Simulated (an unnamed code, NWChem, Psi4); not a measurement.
# How long does CCSD take for CH2BF2?

CH2BF2 (SMILES [CH2]B(F)F) has 6 atoms, and is taken here as neutral and with spin multiplicity 2. A run at the CCSD/def2-SVPD level (102 basis functions) needed 59 s in Psi4, on 1 thread of an AMD EPYC 9R45 (Zen 5).

Neighbour distances: B–F 1.33 Å, B–C 1.51 Å, C–H 1.08 Å. Single points with forces, computed with NWChem 7.3.0. Settings: unrestricted. Hardware for each run: 1 thread of an Intel Xeon Platinum 8488C (Sapphire Rapids).

| Method | Basis | Energy (hartree) | Dipole (D) | Notes |
| --- | --- | --- | --- | --- |
| TPSS | cc-pVDZ (66 functions) | −263.95180 | 1.86 |  |
| HF | 6-31G* (60 functions) | −262.68970 | 2.12 |  |
| B3LYP | 6-31G* (64 functions) | −263.91371 | 1.90 | Cartesian functions |

No ratio to TPSS/cc-pVDZ is drawn for B3LYP/6-31G*, since the runs differ in settings.

The geometry is the same as above. Single point, run with Psi4 1.11. Settings: def2-SVPD (102 functions); unrestricted. CCSD (4 frozen orbitals) took 59 s on 1 thread of an AMD EPYC 9R45 (Zen 5). Result: energy −263.10293 hartree, correlation energy −0.60595 hartree.

The starting geometry is the same as above. Geometry optimisation, run with the unnamed code. Settings: def2-SVP (66 functions); unrestricted; PBE-D4. Result: energy −263.43159 hartree, dipole 1.79 D.

The CCSD/def2-SVPD run was launched with `psi4 -i ch2bf2.dat -o ch2bf2.out -n 1`.

Each time is the wall time of a single run on a host shared with other jobs, which makes it rough. The results hold for the settings shown, and need not be converged.
